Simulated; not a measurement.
The cost of calculations on Al47N47Se

The system is a supercell of composition Al47N47Se with a charge of −2 per cell. A run at the HSE06 level (95 atoms, 1×1×1 shifted k mesh) needed 97 s, on 8 threads of an Intel Xeon Platinum 8559C (Emerald Rapids), building on an earlier run. Every run below took under five minutes.

Cell: 95 atoms, edges of 10.842, 10.842 and 10.035 Å, angles of 90°, 90° and 120°, 10.75 Å³ per atom. Single points with forces, run with an electronic-structure code. Settings: a 1×1×1 shifted k mesh; no spin polarisation. Each one ran with 8 threads of an Intel Xeon Platinum 8559C (Emerald Rapids).

Method  Basis                         Gap (eV)  Largest force (eV/Å)  Wall time  Notes
PBE     PAW (an earlier set), 420 eV  3.75      0.009                 5.6 s      started from an earlier run
r²SCAN  PAW (an earlier set), 500 eV  4.28      0.441                 10 s
HSE06   PAW (an earlier set), 420 eV  4.98      0.338                 97 s       started from an earlier run; also populations and analysis of states

No ratio to PBE is drawn for r²SCAN or HSE06, since the runs differ in settings. From PBE to HSE06 the gap goes from 3.75 to 4.98 eV.

The HSE06 run was launched with:
    dft run input.yaml --threads 8 --pin off --max-ram 18841MiB --backend cpu --events-out ev --progress --plain --runs-dir out

Each time is the wall time of a single run on a host shared with other jobs, which makes it rough. The program was a development build of December 2026, and later builds may differ in speed. Gaps lie between the cell's highest filled and lowest empty level on the k mesh. The results hold for the settings shown, and need not be converged.
